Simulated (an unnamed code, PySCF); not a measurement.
# C5H8Ge at 4 levels of theory: results, times and hardware

C5H8Ge (SMILES [GeH3][CH]1C=CC=C1) has 14 atoms, and is taken here as neutral and with spin multiplicity 1. A run at the CCSD(T)/def2-SVP level (142 basis functions) needed 41 s in the unnamed code, on 2 threads of an Intel Xeon at 2.7 GHz.

Neighbour distances: Ge–C 2.01 Å, C–C 1.36 to 1.49 Å, Ge–H 1.54 Å, C–H 1.09 to 1.10 Å. Single points, run with the unnamed code. Each run used 2 threads of an Intel Xeon at 2.7 GHz.

| Method | Basis | Energy (hartree) | Correlation energy (hartree) | Wall time | Notes |
| --- | --- | --- | --- | --- | --- |
| MP2 | def2-TZVPP (315 functions) | −2270.46056 | −1.07230 | 18 s | 14 frozen orbitals |
| CCSD(T) | def2-SVP (142 functions) | −2269.89957 | −0.98544 | 41 s | 14 frozen orbitals |

No cost ratio is given, since the runs differ in settings.

Another geometry was used too. Neighbour distances: Ge–C 2.26 Å, C–C 1.41 to 1.47 Å, Ge–H 1.53 to 1.55 Å, C–H 1.09 Å. The geometry need not be a minimum. Single point, run with PySCF 2.14.0 (with in-house routines). Settings: pcSseg-1 (166 functions); density fitting; BHandHLYP. Result: energy −2271.87874 hartree, HOMO–LUMO gap 7.63 eV, dipole 0.92 D.

Another geometry was used too. Neighbour distances: Ge–C 2.00 Å, C–C 1.35 to 1.48 Å, Ge–H 1.49 to 1.50 Å, C–H 1.08 to 1.09 Å. Single point, computed with the unnamed code. Settings: def2-SVP (142 functions); no search from other starts. r²SCAN-D4 took 3.0 s on 2 threads of an Intel Xeon at 2.7 GHz. Result: energy −2271.77711 hartree, HOMO–LUMO gap 4.25 eV.

The CCSD(T)/def2-SVP run was launched with `dft run input.yaml --threads 2 --pin off --max-ram 5220MiB --events-out events.jsonl --progress --plain --runs-dir runs`.

Times are wall-clock times, each measured once on a shared host, where other jobs can slow it. The times of the unnamed code are those of a development build of December 2026. Unless noted, its times include a search for a lower state from other starts. Results belong to these settings; their convergence is not shown here.
